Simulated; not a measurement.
Timings for CH3AuO: PBE0 and CCSD(T)

CH3AuO (SMILES O[CH2][Au]) has 6 atoms, and is taken here as neutral and with spin multiplicity 1. A run at the CCSD(T)/def2-TZVPP level (160 basis functions) took 39 s, on 1 thread of an Intel Xeon 6975P-C (Granite Rapids). Every run below took under a minute.

Neighbour distances: Au–C 2.06 Å, C–O 1.38 Å, O–H 0.98 Å, C–H 1.11 Å. Single points, run with an electronic-structure code. Settings: core potential. Hardware for each run: 1 thread of an Intel Xeon 6975P-C (Granite Rapids).

Method   Basis                       Energy (hartree)  Correlation energy (hartree)  HOMO–LUMO gap (eV)  Dipole (D)  Wall time  Notes
PBE0     def2-TZVPD (147 functions)  −250.76477        –                             4.57                1.27        3.9 s      also forces
CCSD(T)  def2-TZVPP (160 functions)  −250.33712        −1.06281                      –                   –           39 s       2 frozen orbitals

No ratio is drawn from the two times, since the runs differ in settings.

The CCSD(T)/def2-TZVPP run was launched with:
    dft run input.yaml --threads 1 --pin off --max-ram 2610MiB --events-out events.jsonl --progress --plain --runs-dir runs

Each time is the wall time of a single run on a host shared with other jobs, which makes it rough. The times of the program are those of a development build of December 2026. Unless noted, its times include a search for a lower state from other starts. Results belong to these settings; their convergence is not shown here.
